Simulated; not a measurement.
# What PBE and PBE0 cost for Ca6H4O8

Ca6H4O8 has 18 atoms, and is taken here with a charge of −1 and with spin multiplicity 2. A run at the PBE0-D4/def2-SVP level (276 basis functions) needed 61 s, on 4 threads of an Arm Neoverse V2. Every run below took under five minutes.

Neighbour distances: Ca–Ca 3.05 to 4.32 Å, Ca–O 2.05 to 2.50 Å, O–H 0.96 to 0.97 Å. Single points, computed with an electronic-structure code. Settings: def2-SVP (276 functions); unrestricted; no search from other starts. Hardware for each run: 4 threads of an Arm Neoverse V2.
- PBE-D4 (started from an earlier run): 30 s; energy −4667.77047 hartree
- PBE0-D4: 61 s; energy −4667.99786 hartree

No cost ratio is given, since the runs differ in settings. The highest filled level lies above zero in at least one run, where the extra charge is then held only by the finite basis.

The PBE0-D4 run was launched with `dft run in.yaml --threads 4 --pin off --events-out ev --progress --plain --max-ram 6963MiB`.

Each time is the wall time of a single run on a host shared with other jobs, which makes it rough. The times of the program are those of a development build of December 2026. The results hold for the settings shown, and need not be converged.
